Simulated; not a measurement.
Bi3Te2 at 8 levels of theory: results, times and hardware

Bi3Te2 has 5 atoms, and is taken here with a charge of −1 and with spin multiplicity 1. A run at the CCSD(T)/def2-SVPD level (166 basis functions) finished in 48 s, on 4 threads of an Intel Xeon 6975P-C (Granite Rapids), building on an earlier run. Every run below took under a minute.

Neighbour distances: Bi–Bi 2.94 to 3.01 Å, Bi–Te 3.08 Å, Te–Te 2.77 Å. Single points, computed with an electronic-structure code. Settings: no search from other starts; core potential; started from an earlier run. Hardware for each run: 4 threads of an Intel Xeon 6975P-C (Granite Rapids).

Method        Basis                       Energy (hartree)  Correlation energy (hartree)  HOMO–LUMO gap (eV)  Wall time  Notes
PBE-D4        def2-TZVPD (286 functions)  −1180.34318       –                             1.15                4.1 s      also forces
revPBE-D4     def2-TZVPD (286 functions)  −1180.58838       –                             1.18                3.2 s
r²SCAN-D4     def2-TZVPD (286 functions)  −1180.75643       –                             1.42                6.0 s
CAM-B3LYP-D4  def2-TZVPD (286 functions)  −1180.13532       –                             4.25                8.5 s
PBE0-D4       def2-TZVPD (286 functions)  −1180.28507       –                             2.55                9.5 s
r²SCAN0-D4    def2-TZVPD (286 functions)  −1180.52361       –                             2.67                10 s
MP2           def2-TZVPD (286 functions)  −1177.16409       −2.25926                      –                   11 s       20 frozen orbitals
CCSD(T)       def2-SVPD (166 functions)   −1175.54107       −0.67285                      –                   48 s       20 frozen orbitals

No ratio to PBE-D4/def2-TZVPD is drawn for the higher levels, since the runs differ in settings.

The CCSD(T)/def2-SVPD run was launched with:
    dft run in.yaml --threads 4 --pin off --events-out ev --progress --plain --max-ram 4787MiB

Each time is the wall time of a single run on a host shared with other jobs, which makes it rough. The program was a development build of December 2026, and later builds may differ in speed. Results belong to these settings; their convergence is not shown here.
